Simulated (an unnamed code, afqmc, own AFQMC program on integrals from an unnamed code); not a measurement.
ZrCl at 12 levels of theory: results, times and hardware

ZrCl has 2 atoms, and is taken here with a charge of +1 and with spin multiplicity 5, which need not be its ground state. A run at the CCSDT(Q)/def2-TZVPP level (98 basis functions) finished in 48 s in the unnamed code, on one NVIDIA H100 GPU and 2 threads of an AMD EPYC 7R13 (Zen 3).

Neighbour distances: Zr–Cl 2.23 Å. Single points, run with the unnamed code. Settings: unrestricted; core potential.

Method    Basis                       Energy (hartree)  Correlation energy (hartree)  Wall time  Hardware                                            Notes
PBE       def2-TZVPP (98 functions)   −506.61792        –                             3.8 s      1 × NVIDIA H100 + 2 threads, AMD EPYC 7R13 (Zen 3)
r²SCAN    def2-TZVPP (98 functions)   −506.79482        –                             14 s       1 × NVIDIA H100 + 2 threads, AMD EPYC 7R13 (Zen 3)
HF        def2-TZVPP (98 functions)   −505.68572        –                             15 s       1 thread, AMD EPYC 7R13 (Zen 3)
B3LYP     def2-TZVPP (98 functions)   −506.82735        –                             9.5 s      1 × NVIDIA H100 + 2 threads, AMD EPYC 7R13 (Zen 3)
PBE0      def2-TZVPP (98 functions)   −506.64086        –                             4.6 s      1 × NVIDIA H100 + 2 threads, AMD EPYC 7R13 (Zen 3)
ωB97M-V   def2-TZVPP (98 functions)   −506.69038        –                             16 s       1 × NVIDIA H100 + 2 threads, AMD EPYC 7R13 (Zen 3)
B2PLYP    def2-TZVPP (98 functions)   −506.51253        –                             8.5 s      1 × NVIDIA H100 + 2 threads, AMD EPYC 7R13 (Zen 3)  9 frozen orbitals
RPA@PBE   def2-TZVPP (98 functions)   −506.04733        −0.38568                      16 s       1 × NVIDIA H100 + 2 threads, AMD EPYC 7R13 (Zen 3)  9 frozen orbitals
CCSD(T)   def2-TZVPP (98 functions)   −505.90975        −0.22402                      56 s       1 × NVIDIA H100 + 2 threads, AMD EPYC 7R13 (Zen 3)  9 frozen orbitals
CCSD(T)   def2-QZVPP (151 functions)  −505.94377        −0.24332                      57 s       1 × NVIDIA H100 + 2 threads, AMD EPYC 7R13 (Zen 3)  9 frozen orbitals
CCSDT(Q)  def2-TZVPP (98 functions)   −505.91162        −0.22589                      48 s       1 × NVIDIA H100 + 2 threads, AMD EPYC 7R13 (Zen 3)  9 frozen orbitals

No ratio to PBE/def2-TZVPP is drawn for the higher levels, because of different settings or searches for a lower state. CCSDT(Q)/def2-TZVPP lies 1.87 millihartree below CCSD(T)/def2-TZVPP.

Another geometry was used too. Neighbour distances: Zr–Cl 2.34 Å. Single point, run with afqmc (an in-house AFQMC program). Settings: def2-TZVP (77 functions); unrestricted; 10 correlated electrons; integrals made beforehand. AFQMC/HF (phaseless, with the HF trial state; statistical error 0.93 millihartree) result: energy −505.91520 hartree.

Another geometry was used too. Neighbour distances: Zr–Cl 3.13 Å. Single points, computed with the unnamed code. Settings: def2-SVP (49 functions); unrestricted; core potential. Each one ran with 1 thread of an Intel Xeon 6975P-C (Granite Rapids).

Method  Energy (hartree)  Correlation energy (hartree)  Wall time  Notes
PBE     −506.47404        –                             27 s
MP2     −505.81511        −0.24301                      9.0 s      5 frozen orbitals; density fitting; also forces

No cost ratio is given, since the runs differ in settings.

The CCSDT(Q)/def2-TZVPP run was launched with:
    dft run in.yaml --threads 2 --pin off --events-out ev --progress --plain --max-ram 23808MiB --backend cuda --devices 0, --max-vram 18GiB

Times are wall-clock times, each measured once on a host shared with other jobs, which makes it rough. Other jobs may have used the GPU too. The unnamed code was a development build of December 2026, and later builds may differ in speed. Unless noted, its times include a search for a lower state from other starts. The results hold for the settings shown, and need not be converged.
